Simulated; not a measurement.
FeN3H9Br3: results and run times by method

FeN3H9Br3 has 16 atoms, and is taken here as neutral and with spin multiplicity 2. A run at the RPA@PBE/def2-TZVP level (336 basis functions) took 26 s, on 4 threads of an Intel Xeon 6975P-C (Granite Rapids), building on an earlier run. Every run below took under five minutes.

Neighbour distances: Fe–Br 2.39 to 2.44 Å, Fe–N 2.00 to 2.05 Å, N–H 1.02 to 1.03 Å. Single points, computed with an electronic-structure code. Settings: unrestricted; no search from other starts; started from an earlier run. Each one ran with 4 threads of an Intel Xeon 6975P-C (Granite Rapids).

Method      Basis                      Energy (hartree)  Correlation energy (hartree)  Dipole (D)  Wall time  Notes
PBE-D4      def2-TZVP (336 functions)  −9154.58582       –                             –           21 s
B97M-V      def2-TZVP (336 functions)  −9154.46196       –                             –           98 s
r²SCAN-D4   def2-TZVP (336 functions)  −9156.01767       –                             6.08        52 s       also forces
HF          STO-3G (96 functions)      −9049.58348       –                             –           7.5 s
PBE0-D4     def2-TZVP (336 functions)  −9154.84336       –                             6.22        2.9 min    also forces
r²SCANh-D4  def2-TZVP (336 functions)  −9155.97883       –                             –           3.0 min
MP2         def2-TZVP (336 functions)  −9150.46193       −2.01599                      –           90 s       35 frozen orbitals
RPA@PBE     def2-TZVP (336 functions)  −9151.40554       −3.19648                      –           26 s       35 frozen orbitals

No ratio to PBE-D4/def2-TZVP is drawn for the higher levels, because of different settings or a start from an earlier run. ⟨S²⟩ of the unrestricted determinant reaches 2.52, against 0.75 for a pure spin state.

The RPA@PBE/def2-TZVP run was launched with:
    dft run in.yaml --threads 4 --pin off --events-out ev --progress --plain --max-ram 9574MiB

Times are wall-clock times, each measured once on a host shared with other jobs, which makes it rough. The times of the program are those of a development build of December 2026. Results belong to these settings; their convergence is not shown here.
